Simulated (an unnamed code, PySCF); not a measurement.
# Timings for SiBr: PBE, CCSDTQ and more

SiBr has 2 atoms, and is taken here with a charge of +1 and with spin multiplicity 1. A run at the CCSDTQ/cc-pVDZ level (45 basis functions) needed 48 s in the unnamed code, on 1 thread of an Arm Neoverse V1.

Neighbour distances: Si–Br 2.14 Å. Single points, computed with the unnamed code. Each one ran with 1 thread of an Arm Neoverse V1.

| Method | Basis | Energy (hartree) | Correlation energy (hartree) | HOMO–LUMO gap (eV) | Wall time | Notes |
| --- | --- | --- | --- | --- | --- | --- |
| PBE | cc-pVDZ (45 functions) | −2862.78979 | – | 4.13 | 0.84 s |  |
| r²SCAN | cc-pVDZ (45 functions) | −2863.27140 | – | – | 2.4 s | also forces |
| HF | pcseg-2 (77 functions) | −2861.10073 | – | 11.79 | 1.0 s | also forces |
| B3LYP | cc-pVDZ (45 functions) | −2863.36746 | – | – | 1.2 s |  |
| BHLYP | cc-pVDZ (45 functions) | −2863.31428 | – | – | 0.96 s |  |
| r²SCANh | cc-pVDZ (45 functions) | −2863.26844 | – | – | 1.9 s |  |
| B2PLYP | cc-pVDZ (45 functions) | −2862.76978 | – | – | 1.4 s | 19 frozen orbitals |
| RPA@PBE | cc-pVDZ (45 functions) | −2861.33443 | −0.30972 | – | 1.4 s | 19 frozen orbitals |
| FIC-NEVPT4(SD)(2,5) | cc-pVDZ (45 functions) | −2861.24741 | – | – | 3.1 s | frozen core |
| BCCD | cc-pVDZ (45 functions) | −2861.26905 | −0.22230 | – | 1.5 s | no frozen orbitals |
| BCCD(T) | cc-pVDZ (45 functions) | −2861.25298 | −0.20623 | – | 0.78 s | 19 frozen orbitals |
| CCSDT | STO-3G (27 functions) | −2855.02722 | −0.06637 | – | 0.30 s | 19 frozen orbitals; scalar-relativistic |
| CCSDT(Q) | cc-pVDZ (45 functions) | −2861.25453 | −0.20777 | – | 2.5 s | 19 frozen orbitals |
| CCSDTQ | cc-pVDZ (45 functions) | −2861.25443 | −0.20768 | – | 48 s | 19 frozen orbitals |

On like hardware and at like settings, FIC-NEVPT4(SD)(2,5)/cc-pVDZ took about 2.5 times as long as B3LYP/cc-pVDZ, BCCD/cc-pVDZ about 1.2 times and CCSDTQ/cc-pVDZ about 38 times. No ratio to B3LYP/cc-pVDZ is drawn for BCCD(T)/cc-pVDZ or CCSDT/STO-3G, because of different settings or a very short run.

Another geometry was used too. Neighbour distances: Si–Br 2.11 Å. Single points, run with PySCF 2.14.0. Settings: def2-TZVPP (90 functions); density fitting. Each one ran with 1 thread of an Intel Xeon at 2.5 GHz (Skylake/Cascade Lake).

| Method | Energy (hartree) | Correlation energy (hartree) | HOMO–LUMO gap (eV) | Notes |
| --- | --- | --- | --- | --- |
| PBE-D4 | −2862.82763 | – | 4.17 |  |
| r²SCAN-D4 | −2863.30850 | – | 4.51 |  |
| PBE0-D4 | −2862.93596 | – | 6.13 |  |
| PBE-QIDH | −2862.49307 | – | – | 19 frozen orbitals |
| CCSD(T) | −2861.35450 | −0.26863 | – | 19 frozen orbitals |

Another geometry was used too. Neighbour distances: Si–Br 2.23 Å. Single points, run with the unnamed code. Settings: cc-pVDZ (45 functions). Hardware for each run: 1 thread of an Arm Neoverse V1.

| Method | Energy (hartree) | Correlation energy (hartree) | HOMO–LUMO gap (eV) | Wall time | Notes |
| --- | --- | --- | --- | --- | --- |
| PBE | −2862.78789 | – | 3.87 | 0.86 s |  |
| MP2 | −2886.41855 | −0.17531 | – | 0.97 s | 19 frozen orbitals; scalar-relativistic; also forces |

No cost ratio is given, since the runs differ in settings.

The CCSDTQ/cc-pVDZ run was launched with `dft run in.yaml --threads 1 --pin off --events-out ev --progress --plain --max-ram 2393MiB`.

Each time is the wall time of a single run on a shared host, where other jobs can slow it. The times of the unnamed code are those of a development build of December 2026. Unless noted, its times include a search for a lower state from other starts. The results hold for the settings shown, and need not be converged.
